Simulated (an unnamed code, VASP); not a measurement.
# How long does B3LYP take for PtZn?

The system is a crystal of composition PtZn. A run at the B3LYP-D4 level (2 atoms, 5×5×4 k mesh) took 13 min in VASP, with 1 MPI rank on an AMD EPYC 7R13 (Zen 3).

Cell: 2 atoms, space group P4/mmm, edges of 2.864, 2.864 and 3.510 Å, angles of 90°, 14.40 Å³ per atom. Single points with forces and stress, run with VASP 6.6.1. Settings: no spin polarisation.

| Method | Basis | k mesh | Gap (eV) | Pressure (GPa) | Wall time | Hardware | Notes |
| --- | --- | --- | --- | --- | --- | --- | --- |
| LDA | PAW (Pt, Zn), 520 eV | 9×9×8 | none | −10.0 | 2.1 min | 1 MPI rank, AMD EPYC 7571 | also bands on a path |
| PBE | PAW (Pt, Zn), 520 eV | 9×9×8 | none | 2.9 | 2.2 min | 1 MPI rank, AMD EPYC 7571 | also bands on a path |
| r²SCAN | PAW (Pt, Zn), 520 eV | 9×9×8 | none | −2.3 | 9.0 min | 1 MPI rank, AMD EPYC 7571 | also bands on a path |
| B3LYP-D4 | PAW (Pt, Zn), 400 eV | 5×5×4 | none | −1.7 | 13 min | 1 MPI rank, AMD EPYC 7R13 (Zen 3) |  |
| PBE0-D3(BJ) | PAW (Pt, Zn), 400 eV | 5×5×4 | none | −8.8 | 13 min | 1 MPI rank, AMD EPYC 7R13 (Zen 3) |  |

No ratio to PBE is drawn for r²SCAN, B3LYP-D4 or PBE0-D3(BJ), since the runs differ in hardware or settings. The times of B3LYP-D4 and PBE0-D3(BJ) include a first step with PBE, which took 4.7 s and 4.8 s. A busy host probably lengthened the runs of B3LYP-D4 and PBE0-D3(BJ).

The starting cell is the same as above. Relaxations of cell and atoms, run with the unnamed code. Settings: a 14×14×12 k mesh; no spin polarisation. Each one ran with 1 thread of an Arm Neoverse V1.

| Method | Basis | Relaxed volume (Å³/atom) | Gap (eV) | Notes |
| --- | --- | --- | --- | --- |
| PBE | PAW, 420 eV | 14.59 | none | also fields on a grid |
| r²SCAN | PAW, 500 eV | 14.15 | none |  |

Each step of the B3LYP-D4 run was launched with `mpirun -np 1 vasp_std > vasp.out`.

Times are wall-clock times, each measured once on a shared host, where other jobs can slow it. Results belong to these settings; their convergence is not shown here.
